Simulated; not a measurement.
# GeSi3NH11: results and run times by method

GeSi3NH11 has 16 atoms, and is taken here with a charge of +1 and with spin multiplicity 2. A run at the CAM-B3LYP-D4/6-31G level (97 basis functions) took 13 s, on 4 threads of an Arm Neoverse V1. Every run below took under a minute.

Neighbour distances include: Ge–N 1.85 Å, Si–Si 2.35 Å, Si–N 1.73 Å, Ge–H 1.54 Å. Single points, run with an electronic-structure code. Hardware for each run: 4 threads of an Arm Neoverse V1.

| Method | Basis | Energy (hartree) | Wall time | Notes |
| --- | --- | --- | --- | --- |
| LDA | def2-TZVPP (359 functions) | −2999.43241 | 11 s | unrestricted |
| CAM-B3LYP-D4 | 6-31G (97 functions) | −3006.12625 | 13 s | restricted open-shell |

No cost ratio is given, since the runs differ in settings.

The CAM-B3LYP-D4/6-31G run was launched with `dft run in.yaml --threads 4 --pin off --events-out ev --progress --plain --max-ram 11315MiB`.

Each time is the wall time of a single run on a host shared with other jobs, which makes it rough. The program was a development build of December 2026, and later builds may differ in speed. Unless noted, its times include a search for a lower state from other starts. Results belong to these settings; their convergence is not shown here.
